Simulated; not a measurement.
# The cost of calculations on NaSi47C47

The system is a supercell of composition NaSi47C47 with a charge of −1 per cell. A run at the HSE06 level (95 atoms, 1×1×1 shifted k mesh) needed 38 s, on one NVIDIA H100 GPU and 5 threads of an AMD EPYC 7R13 (Zen 3), building on an earlier run. Every run below took under a minute.

Cell: 95 atoms, edges of 10.718, 10.718 and 10.129 Å, angles of 90°, 90° and 120°, 10.61 Å³ per atom. Single points with forces, computed with an electronic-structure code. Settings: no spin polarisation. Hardware for each run: one NVIDIA H100 GPU and 5 threads of an AMD EPYC 7R13 (Zen 3).

| Method | Basis | k mesh | Gap (eV) | Largest force (eV/Å) | Wall time | Notes |
| --- | --- | --- | --- | --- | --- | --- |
| PBE | PAW (an earlier set), 420 eV | 2×2×2 shifted | 0.98 | 0.071 | 23 s | started from an earlier run; also populations and analysis of states |
| r²SCAN | PAW (an earlier set), 500 eV | 1×1×1 shifted | 1.19 | 0.166 | 21 s |  |
| HSE06 | PAW (an earlier set), 420 eV | 1×1×1 shifted | 1.78 | 0.307 | 38 s | started from an earlier run; also populations and analysis of states |

No ratio to PBE is drawn for r²SCAN or HSE06, since the runs differ in settings.

Each time is the wall time of a single run on a host shared with other jobs, which makes it rough. Other jobs may have used the GPU too. The times of the program are those of a development build of December 2026. Gaps lie between the cell's highest filled and lowest empty level on the k mesh. Results belong to these settings; their convergence is not shown here.
